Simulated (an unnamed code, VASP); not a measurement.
Ti2S at 2 levels of theory: results, times and hardware

The system is a slab of composition Ti2S. A relaxation of the atoms and part of the cell at the r²SCAN level (3 atoms, 12×12×1 k mesh) took 1.9 min in the unnamed code, on 1 thread of an Intel Xeon 6975P-C (Granite Rapids).

Starting cell: 3 atoms, edges of 3.445, 3.445 and 22.000 Å, angles of 90°, 90° and 120°. Relaxation of the atoms and part of the cell, computed with the unnamed code. Settings: plane waves to 500 eV with PAW; a 12×12×1 k mesh; no spin polarisation. r²SCAN took 1.9 min on 1 thread of an Intel Xeon 6975P-C (Granite Rapids). Result: no gap.

Another structure of this composition: 3 atoms, edges of 3.336, 3.336 and 30.160 Å, angles of 90°, 90° and 120°. Single point with forces and stress, computed with VASP 6.6.1. Settings: plane waves to 400 eV with PAW (S, Ti_sv); a 15×15×1 k mesh; no spin polarisation; PBEsol. Result: no gap, largest force 0.049 eV/Å.

The r²SCAN run was launched with:
    dft run input.yaml --threads 1 --pin off --max-ram 3584MiB --backend cpu --events-out ev --progress --plain --runs-dir out

Each time is the wall time of a single run on a shared host, where other jobs can slow it. The times of the unnamed code are those of a development build of December 2026. Results belong to these settings; their convergence is not shown here.
